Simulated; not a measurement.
# The cost of calculations on C5H7FSi

C5H7FSi (SMILES CC1=C[SiH2]C(F)=C1) has 14 atoms, and is taken here as neutral and with spin multiplicity 1. A run at the r²SCAN-D4/def2-SVP level (137 basis functions) finished in 2.9 s, on 2 threads of an Intel Xeon Platinum 8259CL (Cascade Lake).

Neighbour distances include: Si–C 1.88 to 1.90 Å, C–F 1.35 Å, C–C 1.33 to 1.49 Å, Si–H 1.46 Å. Single points, computed with an electronic-structure code. Each run used 2 threads of an Intel Xeon Platinum 8259CL (Cascade Lake).

| Method | Basis | Energy (hartree) | HOMO–LUMO gap (eV) | Wall time | Notes |
| --- | --- | --- | --- | --- | --- |
| r²SCAN-D4 | def2-SVP (137 functions) | −583.53658 | 3.45 | 2.9 s | no search from other starts |
| HF | STO-3G (46 functions) | −574.70537 | – | 0.46 s |  |

No cost ratio is given, since the runs differ in settings.

The r²SCAN-D4/def2-SVP run was launched with `dft run input.yaml --threads 2 --pin off --max-ram 5220MiB --events-out events.jsonl --progress --plain --runs-dir runs`.

Each time is the wall time of a single run on a host shared with other jobs, which makes it rough. The program was a development build of December 2026, and later builds may differ in speed. Unless noted, its times include a search for a lower state from other starts. Results belong to these settings; their convergence is not shown here.
